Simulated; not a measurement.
# Al2SiNH7 at 2 levels of theory: results, times and hardware

Al2SiNH7 (SMILES [AlH2][NH][SiH+][AlH3-]) has 11 atoms, and is taken here as neutral and with spin multiplicity 1. A run at the r²SCAN-D4/def2-SVP level (103 basis functions) finished in 1.0 s, on 2 threads of an Intel Xeon 6975P-C (Granite Rapids). Every run below took under ten seconds.

Neighbour distances include: Al–Si 2.51 Å, Si–N 1.73 Å, Al–N 1.81 Å, Si–H 1.49 Å. Single points, computed with an electronic-structure code. Hardware for each run: 2 threads of an Intel Xeon 6975P-C (Granite Rapids).
- r²SCAN-D4 (def2-SVP, 103 functions; no search from other starts): 1.0 s; energy −832.87066 hartree, HOMO–LUMO gap 2.93 eV
- HF (STO-3G, 39 functions): 0.12 s; energy −821.41084 hartree

No ratio is drawn from the two times, since the runs differ in settings.

The r²SCAN-D4/def2-SVP run was launched with `dft run input.yaml --threads 2 --pin off --max-ram 4350MiB --events-out events.jsonl --progress --plain --runs-dir runs`.

Times are wall-clock times, each measured once on a host shared with other jobs, which makes it rough. The program was a development build of December 2026, and later builds may differ in speed. Unless noted, its times include a search for a lower state from other starts. The results hold for the settings shown, and need not be converged.
